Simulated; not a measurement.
What HF and r²SCAN cost for SiNOClF

SiNOClF (SMILES [N-]=[O+][Si](F)Cl) has 5 atoms, and is taken here as neutral and with spin multiplicity 2. A run at the r²SCAN-D4/def2-SVP level (78 basis functions) took 5.1 s, on 1 thread of an Intel Xeon Platinum 8259CL (Cascade Lake). Every run below took under ten seconds.

Neighbour distances: Si–Cl 1.99 Å, Si–F 1.61 Å, Si–O 1.63 Å, N–O 1.23 Å. Single points, run with an electronic-structure code. Settings: unrestricted. Each run used 1 thread of an Intel Xeon Platinum 8259CL (Cascade Lake).

Method     Basis                    Energy (hartree)  Wall time  Notes
r²SCAN-D4  def2-SVP (78 functions)  −978.90029        5.1 s      no search from other starts
HF         STO-3G (33 functions)    −965.80647        1.9 s

No cost ratio is given, since the runs differ in settings. ⟨S²⟩ of the unrestricted determinant reaches 1.67, against 0.75 for a pure spin state.

The r²SCAN-D4/def2-SVP run was launched with:
    dft run input.yaml --threads 1 --pin off --max-ram 2610MiB --events-out events.jsonl --progress --plain --runs-dir runs

Each time is the wall time of a single run on a host shared with other jobs, which makes it rough. The times of the program are those of a development build of December 2026. Unless noted, its times include a search for a lower state from other starts. Results belong to these settings; their convergence is not shown here.
